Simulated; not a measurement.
Timings for CHKOS: r²SCAN and PBE0

CHKOS has 5 atoms, and is taken here as neutral and with spin multiplicity 3, which need not be its ground state. A run at the PBE0/def2-TZVPD level (168 basis functions) finished in 61 s, on 1 thread of an Arm Neoverse V2. Every run below took under five minutes.

Neighbour distances include: K–S 2.96 Å, K–O 2.48 Å, K–C 2.98 Å, C–S 1.73 Å. Single point, computed with an electronic-structure code. Settings: def2-TZVPD (168 functions); unrestricted. PBE0 took 61 s on 1 thread of an Arm Neoverse V2. Result: energy −1111.60421 hartree.

Another geometry was used too. Neighbour distances include: K–S 2.93 Å, K–O 2.27 Å, K–C 2.85 Å, C–S 1.67 Å. Single point, computed with an electronic-structure code. Settings: def2-SVP (75 functions); unrestricted; no search from other starts. r²SCAN-D4 took 11 s on 1 thread of an Arm Neoverse V2. Result: energy −1111.55815 hartree.

The PBE0/def2-TZVPD run was launched with:
    dft run input.yaml --threads 1 --pin off --max-ram 2610MiB --events-out events.jsonl --progress --plain --runs-dir runs

Times are wall-clock times, each measured once on a shared host, where other jobs can slow it. The program was a development build of December 2026, and later builds may differ in speed. Unless noted, its times include a search for a lower state from other starts. Results belong to these settings; their convergence is not shown here.
